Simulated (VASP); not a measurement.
# Timings for Bi: PBEsol and r²SCAN

The system is a crystal of composition Bi. A run at the r²SCAN level (2 atoms, 8×8×8 k mesh) took 3.1 min in VASP, with 1 MPI rank on an Intel Xeon Platinum 8259CL (Cascade Lake).

Cell: 2 atoms, space group Fd-3m, edges of 5.071 Å, angles of 60°, 46.12 Å³ per atom. Single points, run with VASP 6.6.1. Settings: plane waves to 520 eV with PAW (Bi_d); an 8×8×8 k mesh; no spin polarisation.
- PBEsol: 25 s with 1 MPI rank on an Intel Xeon 6975P-C (Granite Rapids); no gap, pressure −0.1 GPa
- r²SCAN: 3.1 min with 1 MPI rank on an Intel Xeon Platinum 8259CL (Cascade Lake); no gap, pressure 0.9 GPa

No cost ratio is given, since the runs differ in hardware and settings. The time of r²SCAN includes a first step with PBE, which took 34 s.

Starting cell: 2 atoms, space group Fd-3m, edges of 5.074 Å, angles of 60°, 46.18 Å³ per atom. Relaxation of cell and atoms, computed with VASP 6.6.1. Settings: plane waves to 600 eV with PAW (Bi_d); a 14×14×14 k mesh; no spin polarisation. r²SCAN took 33 min with 1 MPI rank on an Intel Xeon. Result: relaxed volume 47.26 Å³/atom, no gap.

The time of r²SCAN includes a first step with PBE, which took 1.8 min.

Each step of the r²SCAN (single point) run was launched with `mpirun -np 1 vasp_std > vasp.out`.

Each time is the wall time of a single run on a shared host, where other jobs can slow it. Results belong to these settings; their convergence is not shown here.
